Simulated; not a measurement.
# How long does r²SCAN take for Cr5B2Si?

The system is a crystal of composition Cr5B2Si. A run at the r²SCAN level (16 atoms, 8×8×8 k mesh) finished in 37 min, on 1 thread of an Arm Neoverse N1.

Cell: 16 atoms, space group I4/mcm, edges of 6.523 Å, angles of 129.2°, 129.2° and 74.7°, 10.16 Å³ per atom. Single points with forces, stress, populations and field gradients, computed with an electronic-structure code. Settings: an 8×8×8 k mesh; spin-polarised. Each one ran with 1 thread of an Arm Neoverse N1.

| Method | Basis | Gap (eV) | Pressure (GPa) | Largest force (eV/Å) | Net moment (μB) | Wall time | Notes |
| --- | --- | --- | --- | --- | --- | --- | --- |
| PBE | PAW, 420 eV | none | −1.0 | 0.071 | 0.00 | 16 min | also fields on a grid |
| r²SCAN | PAW, 500 eV | none | −0.4 | 0.224 | 6.21 | 37 min |  |

No cost ratio is given, since the runs differ in settings.

The r²SCAN run was launched with `dft run input.yaml --threads 1 --pin off --max-ram 3072MiB --backend cpu --events-out ev --progress --plain --runs-dir out`.

Times are wall-clock times, each measured once on a shared host, where other jobs can slow it. The program was a development build of December 2026, and later builds may differ in speed. With spin, its times can include a search for a lower state. Some runs may not have reached the lowest state. Results belong to these settings; their convergence is not shown here.
